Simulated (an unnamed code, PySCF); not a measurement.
# Timings for C2H12Si3: r²SCAN and more

C2H12Si3 (SMILES CC([SiH3])([SiH3])[SiH3]) has 17 atoms, and is taken here as neutral and with spin multiplicity 1. An NMR calculation at the PBE0/pcSseg-1 level (166 basis functions) finished in PySCF.

Neighbour distances: Si–C 1.91 Å, C–C 1.53 Å, Si–H 1.46 to 1.47 Å, C–H 1.09 Å. Single points, computed with the unnamed code. Each one ran with 2 threads of an Intel Xeon Platinum 8488C (Sapphire Rapids).
- r²SCAN-D4 (def2-SVP, 142 functions; no search from other starts): 2.2 s; energy −951.43106 hartree
- HF (STO-3G, 49 functions): 0.30 s; energy −938.63388 hartree

Neighbour distances: Si–C 1.91 Å, C–C 1.53 Å, Si–H 1.46 to 1.47 Å, C–H 1.09 Å. NMR calculation with field gradients, run with PySCF 2.14.0 (with in-house routines). Settings: pcSseg-1 (166 functions); density fitting; PBE0. Result: mean C shielding 182.6 ppm, mean H shielding 28.40 ppm, HOMO–LUMO gap 8.47 eV.

The r²SCAN-D4/def2-SVP run was launched with `dft run input.yaml --threads 2 --pin off --max-ram 4350MiB --events-out events.jsonl --progress --plain --runs-dir runs`.

Each time is the wall time of a single run on a host shared with other jobs, which makes it rough. The unnamed code was a development build of December 2026, and later builds may differ in speed. Unless noted, its times include a search for a lower state from other starts. The results hold for the settings shown, and need not be converged.
